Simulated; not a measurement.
# CH4OSiTe at 4 levels of theory: results, times and hardware

CH4OSiTe (SMILES C[Si](O)=[Te]) has 8 atoms, and is taken here as neutral and with spin multiplicity 1. A run at the CCSD(T)/def2-SVP level (92 basis functions) finished in 6.9 s, on 1 thread of an Intel Xeon 6975P-C (Granite Rapids). Every run below took under ten seconds.

Neighbour distances include: Si–Te 2.31 Å, Si–O 1.67 Å, Si–C 1.88 Å, O–H 0.98 Å. Single points, run with an electronic-structure code. Settings: core potential. Hardware for each run: 1 thread of an Intel Xeon 6975P-C (Granite Rapids).
- PBE0 (def2-TZVPD, 215 functions; also forces): 7.8 s; energy −673.14897 hartree, HOMO–LUMO gap 4.41 eV, dipole 4.56 D
- MP2 (def2-TZVPP, 210 functions; 11 frozen orbitals): 5.4 s; energy −672.11894 hartree, correlation energy −0.99044 hartree
- CCSD(T) (def2-SVP, 92 functions; 11 frozen orbitals): 6.9 s; energy −671.45533 hartree, correlation energy −0.58781 hartree

No ratio to PBE0/def2-TZVPD is drawn for MP2/def2-TZVPP or CCSD(T)/def2-SVP, since the runs differ in settings.

Another geometry was used too. Neighbour distances include: Si–Te 2.33 Å, Si–O 1.62 Å, Si–C 1.89 Å, O–H 0.96 Å. Single point, computed with an electronic-structure code. Settings: def2-SVP (92 functions); no search from other starts; core potential. r²SCAN-D4 took 1.4 s on 1 thread of an Intel Xeon 6975P-C (Granite Rapids). Result: energy −673.14900 hartree.

The CCSD(T)/def2-SVP run was launched with `dft run input.yaml --threads 1 --pin off --max-ram 2610MiB --events-out events.jsonl --progress --plain --runs-dir runs`.

Times are wall-clock times, each measured once on a host shared with other jobs, which makes it rough. The times of the program are those of a development build of December 2026. Unless noted, its times include a search for a lower state from other starts. Results belong to these settings; their convergence is not shown here.
